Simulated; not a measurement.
# What PBE and CCSD(T) cost for CH3LiMg

CH3LiMg has 6 atoms, and is taken here as neutral and with spin multiplicity 1. A run at the CCSD(T)/def2-TZVPP level (124 basis functions) finished in 10 s, on 2 threads of an Arm Neoverse V1.

Neighbour distances include: Mg–C 2.04 Å, Li–Mg 2.51 Å, Li–C 2.06 Å, Mg–H 1.83 Å. Single points, run with an electronic-structure code. Settings: def2-TZVPP (124 functions). Hardware for each run: 2 threads of an Arm Neoverse V1.
- PBE-D4: 1.1 s; energy −247.25340 hartree
- r²SCAN-D4: 2.3 s; energy −247.39659 hartree
- B3LYP-D4: 1.4 s; energy −247.49722 hartree
- PBE0-D4: 1.4 s; energy −247.27743 hartree, HOMO–LUMO gap 2.98 eV
- ωB97M-V: 5.5 s; energy −247.40370 hartree
- CCSD(T) (2 frozen orbitals): 10 s; energy −247.08878 hartree, correlation energy −0.48798 hartree

On like hardware and at like settings, r²SCAN-D4 took about 2.0 times as long as PBE-D4, ωB97M-V about 4.8 times and CCSD(T) about 8.7 times.

The CCSD(T) run was launched with `dft run in.yaml --threads 2 --pin off --events-out ev --progress --plain --max-ram 4352MiB`.

Each time is the wall time of a single run on a host shared with other jobs, which makes it rough. The program was a development build of December 2026, and later builds may differ in speed. Unless noted, its times include a search for a lower state from other starts. The results hold for the settings shown, and need not be converged.
